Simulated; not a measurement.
# The cost of calculations on C3H2FMg

C3H2FMg has 7 atoms, and is taken here with a charge of −1 and with spin multiplicity 1. A run at the CCSD(T)/def2-SVPD level (120 basis functions) took 6.6 s, on 2 threads of an AMD EPYC 9B45 (Zen 5). Every run below took under ten seconds.

Neighbour distances: Mg–F 1.82 Å, Mg–C 2.09 to 2.25 Å, C–C 1.26 to 1.46 Å, C–H 1.10 Å. Single points, run with an electronic-structure code. Each run used 2 threads of an AMD EPYC 9B45 (Zen 5).

| Method | Basis | Energy (hartree) | Correlation energy (hartree) | HOMO–LUMO gap (eV) | Wall time | Notes |
| --- | --- | --- | --- | --- | --- | --- |
| PBE0 | def2-TZVPD (204 functions) | −415.20430 | – | 3.88 | 1.9 s | also forces |
| MP2 | def2-TZVPPD (220 functions) | −414.84434 | −0.94582 | – | 2.0 s | 5 frozen orbitals |
| CCSD(T) | def2-SVPD (120 functions) | −414.28888 | −0.70635 | – | 6.6 s | 5 frozen orbitals |

No ratio to PBE0/def2-TZVPD is drawn for MP2/def2-TZVPPD or CCSD(T)/def2-SVPD, since the runs differ in settings.

The CCSD(T)/def2-SVPD run was launched with `dft run input.yaml --threads 2 --pin off --max-ram 4350MiB --events-out events.jsonl --progress --plain --runs-dir runs`.

Times are wall-clock times, each measured once on a shared host, where other jobs can slow it. The program was a development build of December 2026, and later builds may differ in speed. Unless noted, its times include a search for a lower state from other starts. The results hold for the settings shown, and need not be converged.
